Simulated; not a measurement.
# CH3F2Si at 6 levels of theory: results, times and hardware

CH3F2Si has 7 atoms, and is taken here with a charge of −1 and with spin multiplicity 1. A run at the CCSD(T)/def2-TZVPPD level (216 basis functions) took 1.7 min, on 2 threads of an Arm Neoverse V2. Every run below took under five minutes.

Neighbour distances: Si–F 1.64 Å, Si–C 1.73 Å, Si–H 1.50 Å, C–H 1.09 Å. Single points, computed with an electronic-structure code. Settings: def2-TZVPPD (216 functions). Hardware for each run: 2 threads of an Arm Neoverse V2.

| Method | Energy (hartree) | Correlation energy (hartree) | HOMO–LUMO gap (eV) | Wall time | Notes |
| --- | --- | --- | --- | --- | --- |
| PBE-D4 | −528.95485 | – | – | 2.4 s |  |
| r²SCAN-D4 | −529.21589 | – | – | 4.6 s |  |
| B3LYP-D4 | −529.38258 | – | – | 3.5 s |  |
| PBE0-D4 | −528.98572 | – | 4.34 | 3.3 s |  |
| ωB97M-V | −529.25960 | – | – | 11 s |  |
| CCSD(T) | −528.52238 | −0.86452 | – | 1.7 min | 8 frozen orbitals |

At the same numerical settings on the same kind of machine, r²SCAN-D4 took about 1.9 times as long as PBE-D4, ωB97M-V about 4.5 times and CCSD(T) about 43 times. The highest filled level lies above zero in at least one run, where the extra charge is then held only by the finite basis.

The CCSD(T) run was launched with `dft run in.yaml --threads 2 --pin off --events-out ev --progress --plain --max-ram 4352MiB`.

Each time is the wall time of a single run on a host shared with other jobs, which makes it rough. The program was a development build of December 2026, and later builds may differ in speed. Unless noted, its times include a search for a lower state from other starts. The results hold for the settings shown, and need not be converged.
